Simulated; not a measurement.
# CH2SZn: results and run times by method

CH2SZn has 5 atoms, and is taken here as neutral and with spin multiplicity 1. A run at the CCSD(T)/def2-TZVPP level (165 basis functions) took 31 s, on 2 threads of an Arm Neoverse V1. Every run below took under a minute.

Neighbour distances: Zn–C 2.20 Å, C–S 1.52 Å, Zn–H 1.56 to 1.58 Å. Single points, computed with an electronic-structure code. Settings: def2-TZVPP (165 functions). Each run used 2 threads of an Arm Neoverse V1.
- PBE-D4: 1.9 s; energy −2216.32749 hartree
- r²SCAN-D4: 3.9 s; energy −2216.74878 hartree
- B3LYP-D4: 2.3 s; energy −2216.89074 hartree
- PBE0-D4: 2.4 s; energy −2216.37050 hartree, HOMO–LUMO gap 3.82 eV
- ωB97M-V: 7.5 s; energy −2216.67563 hartree
- CCSD(T) (15 frozen orbitals): 31 s; energy −2215.13326 hartree, correlation energy −0.85534 hartree

With matching settings and hardware, r²SCAN-D4 took about 2.1 times as long as PBE-D4, ωB97M-V about 4.1 times and CCSD(T) about 17 times.

The CCSD(T) run was launched with `dft run in.yaml --threads 2 --pin off --events-out ev --progress --plain --max-ram 4352MiB`.

Times are wall-clock times, each measured once on a shared host, where other jobs can slow it. The times of the program are those of a development build of December 2026. Unless noted, its times include a search for a lower state from other starts. The results hold for the settings shown, and need not be converged.
